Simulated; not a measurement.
# How long does CCSD(T) take for IrO2?

IrO2 has 3 atoms, and is taken here with a charge of +1 and with spin multiplicity 1. A run at the CCSD(T)/def2-TZVPP level (118 basis functions) took 11 s, on 4 threads of an Arm Neoverse V1, building on an earlier run.

Neighbour distances: Ir–O 1.67 Å. Single points, computed with an electronic-structure code. Settings: no search from other starts; core potential. Each run used 4 threads of an Arm Neoverse V1.

| Method | Basis | Energy (hartree) | Correlation energy (hartree) | HOMO–LUMO gap (eV) | Wall time | Notes |
| --- | --- | --- | --- | --- | --- | --- |
| PBE-D4 | def2-TZVP (102 functions) | −254.35234 | – | 0.78 | 0.60 s | started from an earlier run |
| revPBE-D4 | def2-TZVP (102 functions) | −254.50251 | – | 0.81 | 0.60 s | started from an earlier run |
| r²SCAN-D4 | def2-TZVP (102 functions) | −254.40407 | – | 1.03 | 1.4 s | started from an earlier run |
| HF | def2-TZVP (102 functions) | −252.73015 | – | 10.07 | 0.60 s | started from an earlier run |
| CAM-B3LYP-D4 | def2-TZVP (102 functions) | −254.29645 | – | 5.75 | 0.85 s | started from an earlier run |
| PBE0-D3(BJ) | def2-TZVP (102 functions) | −254.33761 | – | – | 0.70 s | scalar-relativistic; also forces |
| r²SCAN0-D4 | def2-TZVP (102 functions) | −254.26925 | – | 3.38 | 1.5 s | started from an earlier run |
| MP2 | def2-TZVP (102 functions) | −253.78047 | −1.05031 | – | 1.2 s | 2 frozen orbitals; started from an earlier run |
| RPA@PBE | def2-TZVP (102 functions) | −254.02744 | −1.36392 | – | 1.9 s | 2 frozen orbitals; started from an earlier run |
| CCSD(T) | def2-TZVPP (118 functions) | −253.87053 | −1.13053 | – | 11 s | 2 frozen orbitals; started from an earlier run |

No ratio to PBE-D4/def2-TZVP is drawn for the higher levels, because of different settings or a start from an earlier run.

The CCSD(T)/def2-TZVPP run was launched with `dft run in.yaml --threads 4 --pin off --events-out ev --progress --plain --max-ram 3916MiB`.

Each time is the wall time of a single run on a host shared with other jobs, which makes it rough. The program was a development build of December 2026, and later builds may differ in speed. The results hold for the settings shown, and need not be converged.
